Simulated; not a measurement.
# Timings for Hf32O65: PBE, HSE06 and more

The system is a supercell of composition Hf32O65 with a charge of −2 per cell. A run at the HSE06 level (97 atoms, 1×1×1 shifted k mesh) took 52 s, on one NVIDIA GB200 GPU and 8 threads of an Arm Neoverse V2. Every run below took under five minutes.

Cell: 97 atoms, edges of 10.192, 10.353 and 10.541 Å, angles of 90°, 99.6° and 90°, 11.31 Å³ per atom. Single points with forces, populations and analysis of states, computed with an electronic-structure code. Settings: a 1×1×1 shifted k mesh; no spin polarisation; symmetry off.
- PBE (plane waves to 420 eV with PAW): 5.7 s on one NVIDIA H100 GPU and 4 threads of an AMD EPYC 7R13 (Zen 3); gap 3.84 eV, largest force 0.180 eV/Å
- r²SCAN (plane waves to 500 eV with PAW): 8.4 s on one NVIDIA H100 GPU and 4 threads of an AMD EPYC 7R13 (Zen 3); gap 4.30 eV, largest force 0.108 eV/Å
- HSE06 (plane waves to 420 eV with PAW): 52 s on one NVIDIA GB200 GPU and 8 threads of an Arm Neoverse V2; gap 5.42 eV, largest force 0.206 eV/Å
- PBE0 (plane waves to 420 eV with PAW): 89 s on one NVIDIA H100 GPU and 4 threads of an AMD EPYC 7R13 (Zen 3); gap 6.19 eV, largest force 0.210 eV/Å

No ratio to PBE is drawn for r²SCAN, HSE06 or PBE0, because of different hardware or settings or a GPU on a shared host. From PBE to HSE06 the gap goes from 3.84 to 5.42 eV.

Another structure of this composition, at the start: 97 atoms, edges of 10.457, 10.035 and 10.083 Å, angles of 90°, 10.91 Å³ per atom. Relaxation of the atoms, computed with an electronic-structure code. Further output: populations and analysis of states. Settings: plane waves to 420 eV with PAW; a 1×1×1 shifted k mesh; no spin polarisation; symmetry off. HSE06 took 94 s on one NVIDIA GB200 GPU and 8 threads of an Arm Neoverse V2. Result: gap 5.77 eV.

The HSE06 (single point) run was launched with `dft run in.yaml --threads 8 --pin off --max-ram 118750MiB --runs-dir r --events-out ev --progress --plain --backend cuda --devices 0, --max-vram 170GiB`.

Times are wall-clock times, each measured once on a shared host, where other jobs can slow it. Other jobs may have used the GPU too. The times of the program are those of a development build of December 2026. Gaps lie between the cell's highest filled and lowest empty level on the k mesh. The results hold for the settings shown, and need not be converged.
